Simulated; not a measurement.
# Ga2H4Cl2: results and run times by method

Ga2H4Cl2 has 8 atoms, and is taken here with a charge of −1 and with spin multiplicity 2. A run at the PBE0-D4/def2-TZVPD level (236 basis functions) finished in 36 s, on 4 threads of an Arm Neoverse N1, building on an earlier run.

Neighbour distances: Ga–Cl 2.40 Å, Ga–H 1.56 Å. Single points, run with an electronic-structure code. Settings: def2-TZVPD (236 functions); unrestricted; no search from other starts; started from an earlier run. Hardware for each run: 4 threads of an Arm Neoverse N1.

| Method | Energy (hartree) | Wall time |
| --- | --- | --- |
| PBE-D4 | −4771.69298 | 14 s |
| r²SCAN-D4 | −4772.57349 | 30 s |
| PBE0-D4 | −4771.84515 | 36 s |

No ratio to PBE-D4 is drawn for r²SCAN-D4 or PBE0-D4, because of a start from an earlier run. The highest filled level lies above zero in at least one run, where the extra charge is then held only by the finite basis.

The PBE0-D4 run was launched with `dft run in.yaml --threads 4 --pin off --events-out ev --progress --plain --max-ram 3916MiB`.

Times are wall-clock times, each measured once on a host shared with other jobs, which makes it rough. The times of the program are those of a development build of December 2026. Results belong to these settings; their convergence is not shown here.
